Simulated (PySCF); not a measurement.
Timings for C6H6O3S: KT3 and PBE0

C6H6O3S (SMILES O=S(=O)(O)c1ccccc1) has 16 atoms, and is taken here as neutral and with spin multiplicity 1. An NMR calculation at the PBE0/pcSseg-1 level (207 basis functions) needed 34 s in PySCF, on 1 thread of an Arm Neoverse V2. Every run below took under a minute.

Neighbour distances include: S–O 1.44 to 1.62 Å, C–S 1.77 Å, C–C 1.39 to 1.40 Å, O–H 0.97 Å. NMR calculation with field gradients, run with PySCF 2.14.0 (with in-house routines). Settings: pcSseg-1 (207 functions); density fitting; continuum solvent, chloroform. PBE0 took 34 s on 1 thread of an Arm Neoverse V2. Result: mean C shielding 47.4 ppm, mean H shielding 23.69 ppm, HOMO–LUMO gap 6.58 eV.

Another geometry was used too. Neighbour distances include: S–O 1.42 to 1.62 Å, C–S 1.77 Å, C–C 1.38 to 1.39 Å, O–H 0.96 Å. NMR calculation with field gradients and fields on a grid, computed with PySCF 2.14.0 (with in-house routines). Settings: pcSseg-1 (207 functions); density fitting; continuum solvent, chloroform. KT3 took 30 s on 1 thread of an Arm Neoverse V2. Result: mean C shielding 60.1 ppm, mean H shielding 24.34 ppm, HOMO–LUMO gap 4.88 eV.

Times are wall-clock times, each measured once on a host shared with other jobs, which makes it rough. Results belong to these settings; their convergence is not shown here.
